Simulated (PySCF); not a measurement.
# How long does PBE0 take for C3H11BO2Si?

C3H11BO2Si (SMILES CC(C)[SiH2]B(O)O) has 18 atoms, and is taken here as neutral and with spin multiplicity 1. An NMR calculation at the PBE0/pcSseg-1 level (181 basis functions) needed 53 s in PySCF, on 1 thread of an Arm Neoverse N1. Every run below took under a minute.

Neighbour distances include: Si–C 1.91 Å, B–Si 1.98 Å, B–O 1.35 to 1.37 Å, C–C 1.52 to 1.53 Å. NMR calculations with field gradients, run with PySCF 2.14.0 (with in-house routines). Settings: density fitting.

| Method | Basis | Mean C shielding (ppm) | Mean H shielding (ppm) | HOMO–LUMO gap (eV) | Wall time | Hardware |
| --- | --- | --- | --- | --- | --- | --- |
| LDA | 6-311G** (200 functions) | 163.8 | 29.21 | 5.41 | 31 s | 1 thread, Arm Neoverse V2 |
| PBE0 | pcSseg-1 (181 functions) | 166.7 | 29.44 | 7.68 | 53 s | 1 thread, Arm Neoverse N1 |

No ratio is drawn from the two times, since the runs differ in hardware and settings.

Times are wall-clock times, each measured once on a host shared with other jobs, which makes it rough. The results hold for the settings shown, and need not be converged.
